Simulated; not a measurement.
# What PBE and HSE06 cost for CoSi32

The system is a supercell of composition CoSi32 with a charge of +2 per cell. A run at the HSE06 level (33 atoms, 1×1×1 shifted k mesh) needed 26 s, on one NVIDIA H100 GPU and 2 threads of an AMD EPYC 7R13 (Zen 3), building on an earlier run. Every run below took under a minute.

Cell: 33 atoms, edges of 9.474 Å, angles of 109.5°, 19.84 Å³ per atom. Single points with forces, computed with an electronic-structure code. Settings: a 1×1×1 shifted k mesh; spin-polarised; total moment held. Hardware for each run: one NVIDIA H100 GPU and 2 threads of an AMD EPYC 7R13 (Zen 3).
- PBE (plane waves to 550 eV with PAW (an earlier set)): 6.8 s; gap 0.04 eV, largest force 0.027 eV/Å, net moment 1.00 μB
- r²SCAN (plane waves to 500 eV with PAW (an earlier set)): 7.3 s; gap 0.02 eV, largest force 0.174 eV/Å, net moment 1.00 μB
- HSE06 (plane waves to 420 eV with PAW (an earlier set); started from an earlier run; also populations, field gradients and analysis of states): 26 s; largest force 0.327 eV/Å

No ratio to PBE is drawn for r²SCAN or HSE06, since the runs differ in settings. At one k point in this cell, the results of HSE06 may be off.

Times are wall-clock times, each measured once on a host shared with other jobs, which makes it rough. Other jobs may have used the GPU too. The program was a development build of December 2026, and later builds may differ in speed. With spin, its times can include a search for a lower state. Gaps lie between the cell's highest filled and lowest empty level on the k mesh. The 1×1×1 mesh is coarse, and a denser one would cost more. Some runs may not have reached the lowest state. Results belong to these settings; their convergence is not shown here.
